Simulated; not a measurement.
# C19H10F4N2S4: results and run times by method

C19H10F4N2S4 (SMILES CN(C)c1cc(F)c(-c2cc(F)c(-c3cc(F)c(-c4cc(F)c(C#N)s4)s3)s2)s1) has 39 atoms, and is taken here as neutral and with spin multiplicity 1. A run at the RPA@PBE/def2-SVP level (472 basis functions) needed 11 s, on one NVIDIA H100 GPU and 2 threads of an AMD EPYC 7R13 (Zen 3), building on an earlier run.

Neighbour distances include: C–S 1.75 to 1.76 Å, C–F 1.33 to 1.34 Å, C–N 1.18 to 1.45 Å, C–C 1.39 to 1.44 Å. Single points, run with an electronic-structure code. Settings: no search from other starts. Each one ran with one NVIDIA H100 GPU and 2 threads of an AMD EPYC 7R13 (Zen 3).

| Method | Basis | Energy (hartree) | Correlation energy (hartree) | HOMO–LUMO gap (eV) | Dipole (D) | Wall time | Notes |
| --- | --- | --- | --- | --- | --- | --- | --- |
| PBE-D4 | def2-TZVP (983 functions) | −2830.15897 | – | 1.57 | 15.65 | 12 s | density fitting; started from an earlier run; also forces |
| r²SCAN-D4 | def2-TZVP (983 functions) | −2831.45064 | – | 1.71 | – | 12 s | density fitting; started from an earlier run |
| HF | 6-31G (297 functions) | −2821.26087 | – | 7.24 | – | 5.5 s |  |
| B3LYP-D4 | def2-TZVP (983 functions) | −2832.29943 | – | 2.55 | – | 10 s | density fitting; started from an earlier run |
| PBE0-D4 | def2-TZVP (983 functions) | −2830.29273 | – | 2.83 | – | 12 s | density fitting; started from an earlier run |
| r²SCANh-D4 | def2-TZVP (983 functions) | −2831.36747 | – | 2.18 | – | 12 s | density fitting; started from an earlier run |
| MP2 | def2-SVP (472 functions) | −2824.55242 | −4.05860 | – | – | 11 s | 45 frozen orbitals; started from an earlier run |
| RPA@PBE | def2-SVP (472 functions) | −2826.37666 | −6.12905 | – | – | 11 s | 45 frozen orbitals; started from an earlier run |

No ratio to PBE-D4/def2-TZVP is drawn for the higher levels, since the runs differ in settings.

The RPA@PBE/def2-SVP run was launched with `dft run in.yaml --threads 2 --pin off --events-out ev --progress --plain --max-ram 22528MiB --backend cuda --devices 0, --max-vram 18GiB`.

Each time is the wall time of a single run on a shared host, where other jobs can slow it. Other jobs may have used the GPU too. The times of the program are those of a development build of December 2026. The results hold for the settings shown, and need not be converged.
